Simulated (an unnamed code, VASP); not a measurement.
# CsRu: results and run times by method

The system is a crystal of composition CsRu. A run at the r²SCAN+U level (2 atoms, 8×8×8 k mesh) took 14 s in the unnamed code, on 1 thread of an Intel Xeon 6975P-C (Granite Rapids), building on an earlier run.

Starting cell: 2 atoms, space group Pm-3m, edges of 3.647 Å, angles of 90°, 24.26 Å³ per atom. Relaxation of cell and atoms, run with VASP 6.6.1. Settings: plane waves to 600 eV with PAW (Cs_sv, Ru_pv); a 16×16×16 k mesh; no spin polarisation; PBE. Result: relaxed volume 24.90 Å³/atom, no gap.

Another cell: 2 atoms, space group Pm-3m, edges of 4.196 Å, angles of 90°, 36.94 Å³ per atom. Single point with forces, stress, bands on a path, DOS, Bader charges, populations and fields on a grid, computed with the unnamed code. Settings: plane waves to 500 eV with PAW; an 8×8×8 k mesh; no spin polarisation; started from an earlier run. r²SCAN+U (U = 2.59 eV on Ru) took 14 s on 1 thread of an Intel Xeon 6975P-C (Granite Rapids). Result: no gap, pressure −2.3 GPa.

The r²SCAN+U run was launched with `dft run input.yaml --threads 1 --pin off --max-ram 2560MiB --backend cpu --events-out ev --progress --plain --runs-dir out`.

Times are wall-clock times, each measured once on a shared host, where other jobs can slow it. The unnamed code was a development build of December 2026, and later builds may differ in speed. Results belong to these settings; their convergence is not shown here.
